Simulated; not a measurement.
# How long does B3LYP take for BPH6O3?

BPH6O3 has 11 atoms, and is taken here as neutral and with spin multiplicity 1. A geometry optimisation at the B3LYP-D4/def2-SVP level (104 basis functions) needed 21 s, on 2 threads of an Arm Neoverse V1.

Neighbour distances at the start: B–P 1.92 Å, B–O 1.36 to 1.37 Å, P–H 1.42 Å, O–H 0.97 Å. No bond of normal length joins BPH4O2 and H2O, which come within 2.43 Å. Geometry optimisation, computed with an electronic-structure code. Settings: def2-SVP (104 functions). B3LYP-D4 took 21 s on 2 threads of an Arm Neoverse V1. Result: energy −595.32215 hartree, dipole 2.60 D.

Neighbour distances at the start: B–P 1.93 Å, B–O 1.36 Å, P–H 1.40 Å, O–H 0.95 to 0.97 Å. No bond of normal length joins BPH4O2 and H2O, which come within 2.62 Å. Geometry optimisation, computed with an electronic-structure code. Settings: 6-31G* (91 functions). HF took 96 s on 1 thread of an Arm Neoverse V1. Result: energy −593.58035 hartree, dipole 7.07 D.

The B3LYP-D4/def2-SVP run was launched with `dft run input.yaml --threads 2 --pin off --max-ram 3072MiB --backend cpu --events-out ev --progress --plain --runs-dir out`.

Each time is the wall time of a single run on a shared host, where other jobs can slow it. The times of the program are those of a development build of December 2026. Unless noted, its times include a search for a lower state from other starts. The results hold for the settings shown, and need not be converged.
